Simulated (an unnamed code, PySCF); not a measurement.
# C4H6O4: results and run times by method

C4H6O4 (SMILES CC(=O)OCC(=O)O) has 14 atoms, and is taken here as neutral and with spin multiplicity 1. A run at the CCSD(T)/def2-SVP level (142 basis functions) took 44 s in the unnamed code, on 4 threads of an Arm Neoverse V1.

Neighbour distances: C–O 1.20 to 1.41 Å, C–C 1.50 to 1.51 Å, O–H 0.97 Å, C–H 1.10 Å. Single points, computed with the unnamed code. Each one ran with 4 threads of an Arm Neoverse V1.

| Method | Basis | Energy (hartree) | Correlation energy (hartree) | Wall time | Notes |
| --- | --- | --- | --- | --- | --- |
| MP2 | def2-TZVPP (332 functions) | −456.21433 | −1.57110 | 9.6 s | 8 frozen orbitals |
| CCSD(T) | def2-SVP (142 functions) | −455.44141 | −1.33751 | 44 s | 8 frozen orbitals |

No cost ratio is given, since the runs differ in settings.

Another geometry was used too. Neighbour distances: C–O 1.20 to 1.41 Å, C–C 1.50 to 1.52 Å, O–H 0.97 Å, C–H 1.09 to 1.10 Å. NMR calculation, computed with PySCF 2.14.0 (with in-house routines). Settings: pcSseg-1 (166 functions); density fitting; PBE0. Result: mean C shielding 77.6 ppm, mean H shielding 27.97 ppm, HOMO–LUMO gap 8.23 eV.

Neighbour distances: C–O 1.20 to 1.41 Å, C–C 1.50 to 1.52 Å, O–H 0.97 Å, C–H 1.09 to 1.10 Å. Single point, run with the unnamed code. Settings: def2-SVP (142 functions); no search from other starts. r²SCAN-D4 took 2.0 s on 4 threads of an Arm Neoverse V1. Result: energy −456.38544 hartree.

The CCSD(T)/def2-SVP run was launched with `dft run input.yaml --threads 4 --pin off --max-ram 8700MiB --events-out events.jsonl --progress --plain --runs-dir runs`.

Times are wall-clock times, each measured once on a shared host, where other jobs can slow it. The unnamed code was a development build of December 2026, and later builds may differ in speed. Unless noted, its times include a search for a lower state from other starts. The results hold for the settings shown, and need not be converged.
